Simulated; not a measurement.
# Timings for Al48CN46: PBEsol and HSE06

The system is a supercell of composition Al48CN46 with a charge of +2 per cell. A run at the HSE06 level (95 atoms, 1×1×1 shifted k mesh) took 6.3 min, on 7 threads of an Arm Neoverse V2.

Cell: 95 atoms, edges of 9.341, 10.787 and 9.967 Å, angles of 90°, 10.57 Å³ per atom. Single point with forces, populations and analysis of states, computed with an electronic-structure code. Settings: plane waves to 420 eV with PAW; a 1×1×1 shifted k mesh; no spin polarisation; symmetry off. HSE06 took 6.3 min on 7 threads of an Arm Neoverse V2. Result: gap 2.39 eV, largest force 0.289 eV/Å.

Starting cell: 95 atoms, edges of 9.341, 10.787 and 9.967 Å, angles of 90°, 10.57 Å³ per atom. Its atoms' positions may differ from those above. Relaxation of the atoms, computed with an electronic-structure code. Further output: populations. Settings: plane waves to 420 eV with PAW; a 1×1×1 shifted k mesh; no spin polarisation; symmetry off. PBEsol took 1.8 min on 7 threads of an Arm Neoverse V2. Result: gap 1.45 eV.

The HSE06 run was launched with `dft run in.yaml --threads 7 --pin off --max-ram 13300MiB --runs-dir r --events-out ev --progress --plain`.

Times are wall-clock times, each measured once on a host shared with other jobs, which makes it rough. The program was a development build of December 2026, and later builds may differ in speed. Gaps lie between the cell's highest filled and lowest empty level on the k mesh. The results hold for the settings shown, and need not be converged.
